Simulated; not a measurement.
YAl15O23 at 4 levels of theory: results, times and hardware

The system is a supercell of composition YAl15O23. A run at the HSE06 level (39 atoms, 1×1×1 shifted k mesh) took 17 s, on 8 threads of an Intel Xeon Platinum 8259CL (Cascade Lake). Every run below took under a minute.

Cell: 39 atoms, edges of 5.181, 10.361 and 10.361 Å, angles of 55.3°, 8.98 Å³ per atom. Single points with forces, run with an electronic-structure code. Settings: no spin polarisation. Each one ran with 8 threads of an Intel Xeon Platinum 8259CL (Cascade Lake).

Method  Basis                         k mesh         Gap (eV)  Largest force (eV/Å)  Wall time
LDA     PAW (an earlier set), 420 eV  1×1×1 shifted  3.69      0.287                 1.7 s
PBE     PAW (an earlier set), 420 eV  2×2×2 shifted  3.68      0.053                 3.6 s
r²SCAN  PAW (an earlier set), 500 eV  1×1×1 shifted  4.23      0.252                 3.8 s
HSE06   PAW (an earlier set), 420 eV  1×1×1 shifted  4.98      0.284                 17 s

At the same numerical settings on the same kind of machine, HSE06 took about 9.9 times as long as LDA. No ratio to LDA is drawn for r²SCAN, since the runs differ in settings. The gap is 1.29 eV wider with HSE06 than with LDA. At one k point in this cell, the results of HSE06 may be off.

The HSE06 run was launched with:
    dft run input.yaml --threads 8 --pin off --max-ram 18841MiB --backend cpu --events-out ev --progress --plain --runs-dir out

Times are wall-clock times, each measured once on a shared host, where other jobs can slow it. The program was a development build of December 2026, and later builds may differ in speed. Gaps lie between the cell's highest filled and lowest empty level on the k mesh. The 1×1×1 and 2×2×2 meshes are coarse, and a denser one would cost more. The results hold for the settings shown, and need not be converged.
